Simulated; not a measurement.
The cost of calculations on C4H11AlN2

C4H11AlN2 has 18 atoms, and is taken here with a charge of +1 and with spin multiplicity 2. A run at the CCSD(T)/def2-TZVPP level (382 basis functions) needed 2.7 min, on one NVIDIA H100 GPU and 2 threads of an AMD EPYC 7R13 (Zen 3).

Neighbour distances include: Al–N 1.93 Å, Al–C 2.34 Å, C–N 1.33 to 1.43 Å, C–C 1.49 Å. Single points, computed with an electronic-structure code. Settings: unrestricted. Each one ran with one NVIDIA H100 GPU and 2 threads of an AMD EPYC 7R13 (Zen 3).

Method     Basis                       Energy (hartree)  Correlation energy (hartree)  Wall time  Notes
PBE-D4     def2-TZVPP (382 functions)  −510.35771        –                             16 s
r²SCAN-D4  def2-TZVPP (382 functions)  −510.65511        –                             15 s
B3LYP-D4   def2-TZVPP (382 functions)  −510.88789        –                             16 s
PBE0-D4    def2-TZVPP (382 functions)  −510.40801        –                             15 s
ωB97M-V    def2-TZVPP (382 functions)  −510.68269        –                             23 s
B2PLYP     def2-TZVPP (382 functions)  −510.47464        –                             23 s       11 frozen orbitals
MP2        def2-QZVPP (742 functions)  −509.79068        −1.17655                      13 s       11 frozen orbitals
CCSD(T)    def2-TZVPP (382 functions)  −509.82872        −1.23457                      2.7 min    11 frozen orbitals

No ratio to PBE-D4/def2-TZVPP is drawn for the higher levels, because of different settings or searches for a lower state. ⟨S²⟩ of the unrestricted determinant reaches 0.97, against 0.75 for a pure spin state.

The CCSD(T)/def2-TZVPP run was launched with:
    dft run in.yaml --threads 2 --pin off --events-out ev --progress --plain --max-ram 32768MiB --backend cuda --devices 0, --max-vram 18GiB

Times are wall-clock times, each measured once on a shared host, where other jobs can slow it. Other jobs may have used the GPU too. The times of the program are those of a development build of December 2026. Unless noted, its times include a search for a lower state from other starts. The results hold for the settings shown, and need not be converged.
